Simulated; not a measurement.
# C2H3FO2: results and run times by method

C2H3FO2 (SMILES O=COCF) has 8 atoms, and is taken here as neutral and with spin multiplicity 3, which need not be its ground state. A run at the B2PLYP/cc-pVTZ level (192 basis functions) needed 43 s, on 2 threads of an Arm Neoverse V1. Every run below took under a minute.

Neighbour distances: C–F 1.35 Å, C–O 1.20 to 1.41 Å, C–H 1.09 to 1.10 Å. Single points, run with an electronic-structure code. Each run used 2 threads of an Arm Neoverse V1.

| Method | Basis | Energy (hartree) | Wall time | Notes |
| --- | --- | --- | --- | --- |
| B97 | def2-mTZVPP (125 functions) | −328.11792 | 14 s | restricted open-shell |
| B2PLYP | cc-pVTZ (192 functions) | −328.00910 | 43 s | 5 frozen orbitals; unrestricted |

No ratio is drawn from the two times, since the runs differ in settings.

The B2PLYP/cc-pVTZ run was launched with `dft run in.yaml --threads 2 --pin off --events-out ev --progress --plain --max-ram 4352MiB`.

Times are wall-clock times, each measured once on a shared host, where other jobs can slow it. The times of the program are those of a development build of December 2026. Unless noted, its times include a search for a lower state from other starts. The results hold for the settings shown, and need not be converged.
